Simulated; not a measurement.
# The cost of calculations on C4H12OS

C4H12OS (SMILES CCO.CSC) has 18 atoms, and is taken here as neutral and with spin multiplicity 1. A run at the CCSD(T)/def2-TZVPPD level (443 basis functions) took 19 s, on one NVIDIA H100 GPU and 2 threads of an AMD EPYC 7R13 (Zen 3). Every run below took under a minute.

Neighbour distances include: C–S 1.80 Å, C–O 1.42 Å, C–C 1.51 Å, O–H 0.96 Å. No bond of normal length joins C2H6O and C2H6S, which come within 2.53 Å. Single points, computed with an electronic-structure code.

| Method | Basis | Energy (hartree) | Correlation energy (hartree) | HOMO–LUMO gap (eV) | Wall time | Hardware | Notes |
| --- | --- | --- | --- | --- | --- | --- | --- |
| PBE-D4 | def2-TZVPPD (443 functions) | −632.69317 | – | – | 3.0 s | 1 × NVIDIA H100 + 2 threads, AMD EPYC 7R13 (Zen 3) |  |
| revPBE-D4 | def2-TZVPPD (443 functions) | −633.05610 | – | – | 2.6 s | 1 × NVIDIA H100 + 2 threads, AMD EPYC 7R13 (Zen 3) |  |
| B97M-V | def2-TZVPPD (443 functions) | −633.04384 | – | – | 3.1 s | 1 × NVIDIA H100 + 2 threads, AMD EPYC 7R13 (Zen 3) |  |
| r²SCAN-D4 | def2-TZVPPD (443 functions) | −632.99908 | – | – | 2.7 s | 1 × NVIDIA H100 + 2 threads, AMD EPYC 7R13 (Zen 3) |  |
| HF | STO-3G (46 functions) | −623.61318 | – | – | 0.31 s | 2 threads, AMD EPYC 7R13 (Zen 3) |  |
| HSE06-D4 | def2-TZVPPD (443 functions) | −632.73400 | – | – | 2.7 s | 1 × NVIDIA H100 + 2 threads, AMD EPYC 7R13 (Zen 3) |  |
| PBE0-D4 | def2-TZVPPD (443 functions) | −632.75600 | – | 6.12 | 3.5 s | 1 × NVIDIA H100 + 2 threads, AMD EPYC 7R13 (Zen 3) |  |
| ωB97M-V | def2-TZVPPD (443 functions) | −633.01482 | – | – | 3.5 s | 1 × NVIDIA H100 + 2 threads, AMD EPYC 7R13 (Zen 3) |  |
| B2PLYP | def2-TZVPPD (443 functions) | −632.83234 | – | – | 3.6 s | 1 × NVIDIA H100 + 2 threads, AMD EPYC 7R13 (Zen 3) | 10 frozen orbitals |
| MP2 | def2-QZVPPD (793 functions) | −632.19812 | −1.22709 | – | 5.5 s | 1 × NVIDIA H100 + 2 threads, AMD EPYC 7R13 (Zen 3) | 10 frozen orbitals |
| CCSD(T) | def2-TZVPPD (443 functions) | −632.21872 | −1.26924 | – | 19 s | 1 × NVIDIA H100 + 2 threads, AMD EPYC 7R13 (Zen 3) | 10 frozen orbitals |

No ratio to PBE-D4/def2-TZVPPD is drawn for the higher levels, because of different settings or a GPU on a shared host.

The CCSD(T)/def2-TZVPPD run was launched with `dft run in.yaml --threads 2 --pin off --events-out ev --progress --plain --max-ram 22528MiB --backend cuda --devices 0, --max-vram 18GiB`.

Times are wall-clock times, each measured once on a host shared with other jobs, which makes it rough. Other jobs may have used the GPU too. The times of the program are those of a development build of December 2026. Unless noted, its times include a search for a lower state from other starts. The results hold for the settings shown, and need not be converged.
